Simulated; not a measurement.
# What HF and r²SCAN cost for CH2N

CH2N has 4 atoms, and is taken here with a charge of −1 and with spin multiplicity 1. A run at the r²SCAN-D4/def2-SVPD level (56 basis functions) finished in 3.6 s, on 1 thread of an Intel Xeon at 2.5 GHz (Skylake/Cascade Lake). Every run below took under ten seconds.

Neighbour distances: C–N 1.18 Å, C–H 1.11 Å. No bond of normal length joins CHN and H, which come within 1.49 Å. Single points, computed with an electronic-structure code. Each one ran with 1 thread of an Intel Xeon at 2.5 GHz (Skylake/Cascade Lake).

| Method | Basis | Energy (hartree) | Wall time | Notes |
| --- | --- | --- | --- | --- |
| r²SCAN-D4 | def2-SVPD (56 functions) | −93.84859 | 3.6 s | no search from other starts |
| HF | STO-3G (12 functions) | −91.97944 | 0.77 s |  |

No ratio is drawn from the two times, since the runs differ in settings. A busy host probably lengthened the run of r²SCAN-D4/def2-SVPD.

The r²SCAN-D4/def2-SVPD run was launched with `dft run input.yaml --threads 1 --pin off --max-ram 2610MiB --events-out events.jsonl --progress --plain --runs-dir runs`.

Each time is the wall time of a single run on a shared host, where other jobs can slow it. The times of the program are those of a development build of December 2026. Unless noted, its times include a search for a lower state from other starts. The results hold for the settings shown, and need not be converged.
